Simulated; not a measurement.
# CH8OSn: results and run times by method

CH8OSn has 11 atoms, and is taken here as neutral and with spin multiplicity 1. A run at the CCSD(T)/def2-TZVPP level (224 basis functions) finished in 2.3 min, on 4 threads of an Intel Xeon at 2.5 GHz.

Neighbour distances: Sn–O 1.97 Å, Sn–H 1.70 to 1.71 Å, O–H 0.96 Å, C–H 1.09 Å. No bond of normal length joins SnH4O and CH4, which come within 2.61 Å. The geometry need not be a minimum. Single points, computed with an electronic-structure code. Settings: core potential. Each run used 4 threads of an Intel Xeon at 2.5 GHz.

| Method | Basis | Energy (hartree) | Correlation energy (hartree) | HOMO–LUMO gap (eV) | Wall time | Notes |
| --- | --- | --- | --- | --- | --- | --- |
| BLYP-D4 | def2-TZVPP (224 functions) | −332.39046 | – | – | 3.0 s |  |
| PBE-D4 | def2-TZVPP (224 functions) | −332.33001 | – | – | 2.7 s |  |
| B97M-V | def2-TZVPP (224 functions) | −332.46804 | – | – | 9.0 s |  |
| r²SCAN-D4 | def2-TZVPP (224 functions) | −332.49669 | – | – | 4.1 s |  |
| B3LYP-D4 | def2-TZVPP (224 functions) | −332.57901 | – | – | 3.7 s |  |
| PBE0-D4 | def2-TZVPP (224 functions) | −332.35274 | – | 7.69 | 3.8 s |  |
| ωB97M-V | def2-TZVPP (224 functions) | −332.36243 | – | – | 9.5 s |  |
| PBE-QIDH | def2-TZVPP (224 functions) | −332.14048 | – | – | 7.5 s | 6 frozen orbitals |
| MP2 | def2-QZVPP (436 functions) | −331.82037 | −1.03174 | – | 30 s | 6 frozen orbitals |
| RPA@PBE | def2-TZVPP (224 functions) | −331.99014 | −1.25620 | – | 9.1 s | 6 frozen orbitals |
| CCSD(T) | def2-TZVPP (224 functions) | −331.62270 | −0.84256 | – | 2.3 min | 6 frozen orbitals |

On like hardware and at like settings, PBE-QIDH/def2-TZVPP took about 2.8 times as long as PBE-D4/def2-TZVPP, RPA@PBE/def2-TZVPP about 3.4 times and CCSD(T)/def2-TZVPP about 51 times. No ratio to PBE-D4/def2-TZVPP is drawn for MP2/def2-QZVPP, since the runs differ in settings.

The CCSD(T)/def2-TZVPP run was launched with `dft run in.yaml --threads 4 --pin off --events-out ev --progress --plain --max-ram 9574MiB`.

Times are wall-clock times, each measured once on a host shared with other jobs, which makes it rough. The program was a development build of December 2026, and later builds may differ in speed. Unless noted, its times include a search for a lower state from other starts. The results hold for the settings shown, and need not be converged.
